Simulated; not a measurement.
# CH3BFNO: results and run times by method

CH3BFNO (SMILES NC1OB1F) has 8 atoms, and is taken here as neutral and with spin multiplicity 1. A geometry optimisation at the B3LYP/def2-SVP level (85 basis functions) needed 2.2 min, on 1 thread of an Intel Xeon at 2.5 GHz (Skylake/Cascade Lake). Every run below took under five minutes.

Neighbour distances at the start include: C–O 1.39 Å, B–F 1.40 Å, C–N 1.46 Å, B–O 1.58 Å. Geometry optimisations, run with an electronic-structure code. Settings: def2-SVP (85 functions).

| Method | Energy (hartree) | Dipole (D) | Wall time | Hardware |
| --- | --- | --- | --- | --- |
| PBE-D4 | −294.10579 | 5.86 | 52 s | 1 thread, Arm Neoverse V2 |
| B3LYP | −294.42475 | 6.49 | 2.2 min | 1 thread, Intel Xeon at 2.5 GHz (Skylake/Cascade Lake) |

No ratio is drawn from the two times, since the runs differ in hardware.

The B3LYP run was launched with `dft run input.yaml --threads 1 --pin off --max-ram 2048MiB --backend cpu --events-out ev --progress --plain --runs-dir out`.

Times are wall-clock times, each measured once on a shared host, where other jobs can slow it. The program was a development build of December 2026, and later builds may differ in speed. Unless noted, its times include a search for a lower state from other starts. Results belong to these settings; their convergence is not shown here.
